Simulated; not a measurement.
# The cost of calculations on CH6B2

CH6B2 has 9 atoms, and is taken here with a charge of +1 and with spin multiplicity 2. A run at the MP2/def2-QZVPP level (351 basis functions) finished in 72 s, on 2 threads of an Arm Neoverse V1.

Neighbour distances: B–C 1.55 Å, C–H 1.09 to 1.11 Å, B–H 1.20 Å. Single points, computed with an electronic-structure code. Settings: unrestricted. Hardware for each run: 2 threads of an Arm Neoverse V1.

| Method | Basis | Energy (hartree) | Correlation energy (hartree) | Wall time | Notes |
| --- | --- | --- | --- | --- | --- |
| PBE-D4 | def2-TZVPP (177 functions) | −90.84568 | – | 8.0 s |  |
| r²SCAN-D4 | def2-TZVPP (177 functions) | −90.92850 | – | 14 s |  |
| B3LYP-D4 | def2-TZVPP (177 functions) | −91.00986 | – | 14 s |  |
| PBE0-D4 | def2-TZVPP (177 functions) | −90.85633 | – | 9.0 s |  |
| ωB97M-V | def2-TZVPP (177 functions) | −90.90779 | – | 40 s |  |
| B2PLYP | def2-TZVPP (177 functions) | −90.87796 | – | 12 s | 3 frozen orbitals |
| MP2 | def2-TZVPP (177 functions) | −90.67177 | −0.34260 | 10 s | 3 frozen orbitals |
| MP2 | def2-QZVPP (351 functions) | −90.69807 | −0.36401 | 72 s | 3 frozen orbitals |

No ratio to PBE-D4/def2-TZVPP is drawn for the higher levels, because of different settings or searches for a lower state.

The MP2/def2-QZVPP run was launched with `dft run in.yaml --threads 2 --pin off --events-out ev --progress --plain --max-ram 4352MiB`.

Each time is the wall time of a single run on a host shared with other jobs, which makes it rough. The program was a development build of December 2026, and later builds may differ in speed. Unless noted, its times include a search for a lower state from other starts. The results hold for the settings shown, and need not be converged.
